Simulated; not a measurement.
# How long does r²SCAN take for C3H5GaMg?

C3H5GaMg has 10 atoms, and is taken here as neutral and with spin multiplicity 1. A run at the r²SCAN-D4/def2-SVP level (117 basis functions) needed 4.2 s, on 2 threads of an Intel Xeon at 2.5 GHz (Skylake/Cascade Lake). Every run below took under ten seconds.

Neighbour distances: Mg–C 2.12 to 2.38 Å, C–C 1.21 to 1.43 Å, Mg–H 1.62 Å, C–H 1.05 to 1.09 Å. No bond of normal length joins C3H4Mg, Ga and H, which come within 1.98 Å. Single points, computed with an electronic-structure code. Hardware for each run: 2 threads of an Intel Xeon at 2.5 GHz (Skylake/Cascade Lake).

| Method | Basis | Energy (hartree) | HOMO–LUMO gap (eV) | Wall time | Notes |
| --- | --- | --- | --- | --- | --- |
| r²SCAN-D4 | def2-SVP (117 functions) | −2241.57801 | 2.21 | 4.2 s | no search from other starts |
| HF | STO-3G (47 functions) | −2212.82110 | – | 7.2 s |  |

No cost ratio is given, since the runs differ in settings.

The r²SCAN-D4/def2-SVP run was launched with `dft run input.yaml --threads 2 --pin off --max-ram 4350MiB --events-out events.jsonl --progress --plain --runs-dir runs`.

Times are wall-clock times, each measured once on a shared host, where other jobs can slow it. The program was a development build of December 2026, and later builds may differ in speed. Unless noted, its times include a search for a lower state from other starts. The results hold for the settings shown, and need not be converged.
